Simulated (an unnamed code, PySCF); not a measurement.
# Timings for CH7GeSi: r²SCAN and more

CH7GeSi (SMILES [SiH3][CH2][GeH2-]) has 10 atoms, and is taken here with a charge of −1 and with spin multiplicity 1. A TDDFT calculation at the PBE0/def2-SVPD level (138 basis functions) finished in PySCF.

Neighbour distances include: Ge–C 2.12 Å, Si–C 1.86 Å, Ge–H 1.70 to 1.73 Å, Si–H 1.47 to 1.49 Å. Single points, computed with the unnamed code. Each one ran with 2 threads of an Arm Neoverse V1.
- r²SCAN-D4 (def2-SVPD, 138 functions; no search from other starts): 2.8 s; energy −2408.37538 hartree
- HF (STO-3G, 39 functions): 0.20 s; energy −2378.63895 hartree

No ratio is drawn from the two times, since the runs differ in settings.

Another geometry was used too. Neighbour distances include: Ge–C 2.11 Å, Si–C 1.86 Å, Ge–H 1.69 Å, Si–H 1.47 to 1.50 Å. TDDFT calculation with polarisability, run with PySCF 2.14.0 (with in-house routines). Settings: def2-SVPD (138 functions); density fitting; PBE0 (6 singlets and 2 triplets). Result: lowest singlet excitation 3.76 eV, HOMO–LUMO gap 4.68 eV.

The r²SCAN-D4/def2-SVPD run was launched with `dft run input.yaml --threads 2 --pin off --max-ram 4350MiB --events-out events.jsonl --progress --plain --runs-dir runs`.

Each time is the wall time of a single run on a host shared with other jobs, which makes it rough. The unnamed code was a development build of December 2026, and later builds may differ in speed. Unless noted, its times include a search for a lower state from other starts. The results hold for the settings shown, and need not be converged.
